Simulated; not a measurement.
# Timings for CH3MgO: PBE, CCSD(T) and more

CH3MgO has 6 atoms, and is taken here as neutral and with spin multiplicity 2. A run at the CCSD(T)/def2-TZVPP level (136 basis functions) took 92 s, on 2 threads of an Arm Neoverse V2. Every run below took under five minutes.

Neighbour distances: Mg–O 2.12 Å, Mg–C 2.09 Å, O–H 0.96 to 0.99 Å, C–H 1.10 Å. Single points, computed with an electronic-structure code. Settings: def2-TZVPP (136 functions); unrestricted. Each one ran with 2 threads of an Arm Neoverse V2.

| Method | Energy (hartree) | Correlation energy (hartree) | Wall time | Notes |
| --- | --- | --- | --- | --- |
| PBE-D4 | −314.86506 | – | 6.5 s |  |
| r²SCAN-D4 | −315.03930 | – | 17 s |  |
| B3LYP-D4 | −315.15204 | – | 9.0 s |  |
| PBE0-D4 | −314.88853 | – | 9.0 s |  |
| ωB97M-V | −315.05721 | – | 29 s |  |
| CCSD(T) | −314.64641 | −0.60478 | 92 s | 3 frozen orbitals |

No ratio to PBE-D4 is drawn for the higher levels, because of different settings or searches for a lower state. ⟨S²⟩ of the unrestricted determinant reaches 1.71, against 0.75 for a pure spin state.

The CCSD(T) run was launched with `dft run in.yaml --threads 2 --pin off --events-out ev --progress --plain --max-ram 4352MiB`.

Times are wall-clock times, each measured once on a shared host, where other jobs can slow it. The times of the program are those of a development build of December 2026. Unless noted, its times include a search for a lower state from other starts. Results belong to these settings; their convergence is not shown here.
